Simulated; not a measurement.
# How long does r²SCAN take for Na3LaO3?

The system is a crystal of composition Na3LaO3. A run at the r²SCAN level (7 atoms, 8×8×8 k mesh) needed 47 s, on 1 thread of an Intel Xeon at 2.7 GHz.

Cell: 7 atoms, space group I4mm, edges of 6.672 Å, angles of 139.3°, 139.3° and 59°, 17.90 Å³ per atom. Single points with forces and stress, run with an electronic-structure code. Settings: an 8×8×8 k mesh; no spin polarisation. Each one ran with 1 thread of an Intel Xeon at 2.7 GHz.

| Method | Basis | Gap (eV) | Pressure (GPa) | Largest force (eV/Å) | Wall time | Notes |
| --- | --- | --- | --- | --- | --- | --- |
| PBE | PAW, 420 eV | 1.03 | 0.0 | 0.006 | 2.9 min | also bands on a path, DOS, Bader charges, populations and fields on a grid |
| r²SCAN | PAW, 500 eV | 1.37 | −1.4 | 0.080 | 47 s |  |

No cost ratio is given, since the runs differ in settings.

The r²SCAN run was launched with `dft run input.yaml --threads 1 --pin off --max-ram 2560MiB --backend cpu --events-out ev --progress --plain --runs-dir out`.

Each time is the wall time of a single run on a host shared with other jobs, which makes it rough. The program was a development build of December 2026, and later builds may differ in speed. Gaps are read on the k mesh, which can miss the band edges. Results belong to these settings; their convergence is not shown here.
